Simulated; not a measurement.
# Al2BSiH5: results and run times by method

Al2BSiH5 has 9 atoms, and is taken here as neutral and with spin multiplicity 1. A run at the CCSD(T)/def2-TZVPP level (227 basis functions) needed 49 s, on 2 threads of an Intel Xeon at 2.3 GHz. Every run below took under a minute.

Neighbour distances include: Al–Si 2.24 Å, Al–Al 2.58 Å, B–Si 1.90 Å, Al–B 2.25 Å. Single points, run with an electronic-structure code. Settings: def2-TZVPP (227 functions). Each one ran with 2 threads of an Intel Xeon at 2.3 GHz.
- PBE-D4: 3.2 s; energy −801.69466 hartree
- r²SCAN-D4: 4.9 s; energy −802.05698 hartree
- B3LYP-D4: 3.7 s; energy −802.23947 hartree
- PBE0-D4: 3.8 s; energy −801.77346 hartree, HOMO–LUMO gap 3.49 eV
- ωB97M-V: 11 s; energy −802.06677 hartree
- CCSD(T) (16 frozen orbitals): 49 s; energy −800.75675 hartree, correlation energy −0.45897 hartree

On like hardware and at like settings, r²SCAN-D4 took about 1.6 times as long as PBE-D4, ωB97M-V about 3.5 times and CCSD(T) about 15 times.

The CCSD(T) run was launched with `dft run in.yaml --threads 2 --pin off --events-out ev --progress --plain --max-ram 4352MiB`.

Times are wall-clock times, each measured once on a shared host, where other jobs can slow it. The program was a development build of December 2026, and later builds may differ in speed. Unless noted, its times include a search for a lower state from other starts. Results belong to these settings; their convergence is not shown here.
